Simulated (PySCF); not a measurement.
# C7H11As: results and run times by method

C7H11As (SMILES C#CC1CCC[AsH]C1) has 19 atoms, and is taken here as neutral and with spin multiplicity 1. An NMR calculation at the PBE0/pcSseg-1 level (215 basis functions) finished in 88 s in PySCF, on 1 thread of an Arm Neoverse N1. Every run below took under five minutes.

Neighbour distances: C–As 1.98 Å, C–C 1.21 to 1.54 Å, As–H 1.53 Å, C–H 1.07 to 1.11 Å. NMR calculations, computed with PySCF 2.14.0 (with in-house routines). Settings: pcSseg-1 (215 functions); density fitting. Each run used 1 thread of an Arm Neoverse N1.

| Method | Mean C shielding (ppm) | Mean H shielding (ppm) | HOMO–LUMO gap (eV) | Wall time | Notes |
| --- | --- | --- | --- | --- | --- |
| KT3 | 140.7 | 29.29 | 5.63 | 96 s |  |
| PBE0 | 141.2 | 29.33 | 7.62 | 88 s | also field gradients and fields on a grid |

No cost ratio is given, since the runs differ in settings.

Each time is the wall time of a single run on a shared host, where other jobs can slow it. Results belong to these settings; their convergence is not shown here.
